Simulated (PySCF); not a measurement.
# Timings for C6H6ClP: CAM-B3LYP and PBE0

C6H6ClP (SMILES Pc1ccc(Cl)cc1) has 14 atoms, and is taken here as neutral and with spin multiplicity 1. An NMR calculation at the PBE0/pcSseg-1 level (180 basis functions) finished in 21 s in PySCF, on 1 thread of an Arm Neoverse V2. Every run below took under a minute.

Neighbour distances include: C–Cl 1.73 Å, C–P 1.83 Å, C–C 1.38 to 1.39 Å, P–H 1.39 Å. NMR calculations, computed with PySCF 2.14.0 (with in-house routines). Settings: density fitting. Each run used 1 thread of an Arm Neoverse V2.

| Method | Basis | Mean C shielding (ppm) | Mean H shielding (ppm) | HOMO–LUMO gap (eV) | Wall time | Notes |
| --- | --- | --- | --- | --- | --- | --- |
| CAM-B3LYP | 6-31G (92 functions) | 69.9 | 26.87 | 8.60 | 10 s | continuum solvent, benzene |
| PBE0 | pcSseg-1 (180 functions) | 49.3 | 25.36 | 6.01 | 21 s | also field gradients |

No cost ratio is given, since the runs differ in settings.

Each time is the wall time of a single run on a shared host, where other jobs can slow it. The results hold for the settings shown, and need not be converged.
